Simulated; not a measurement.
# The cost of calculations on Rh2In

The system is a crystal of composition Rh2In. A run at the r²SCAN level (3 atoms, 16×16×16 k mesh) needed 81 s, on 1 thread of an Intel Xeon Platinum 8259CL (Cascade Lake). Every run below took under five minutes.

Starting cell: 3 atoms, space group I4/mmm, edges of 3.887 Å, angles of 118.1°, 118.1° and 93.2°, 14.20 Å³ per atom. Relaxation of cell and atoms, run with an electronic-structure code. Settings: plane waves to 420 eV with PAW; a 7×7×7 k mesh; no spin polarisation. PBE took 35 s on 1 thread of an Intel Xeon Platinum 8259CL (Cascade Lake). Result: relaxed volume 19.09 Å³/atom, no gap.

Another cell: 3 atoms, space group I4/mmm, edges of 5.963 Å, angles of 151.5°, 151.5° and 40.8°, 16.07 Å³ per atom. Single point with forces and stress, computed with an electronic-structure code. Settings: plane waves to 500 eV with PAW; a 16×16×16 k mesh; no spin polarisation. r²SCAN took 81 s on 1 thread of an Intel Xeon Platinum 8259CL (Cascade Lake). Result: no gap, pressure −5.0 GPa.

The r²SCAN run was launched with `dft run input.yaml --threads 1 --pin off --max-ram 2560MiB --backend cpu --events-out ev --progress --plain --runs-dir out`.

Times are wall-clock times, each measured once on a host shared with other jobs, which makes it rough. The program was a development build of December 2026, and later builds may differ in speed. The results hold for the settings shown, and need not be converged.
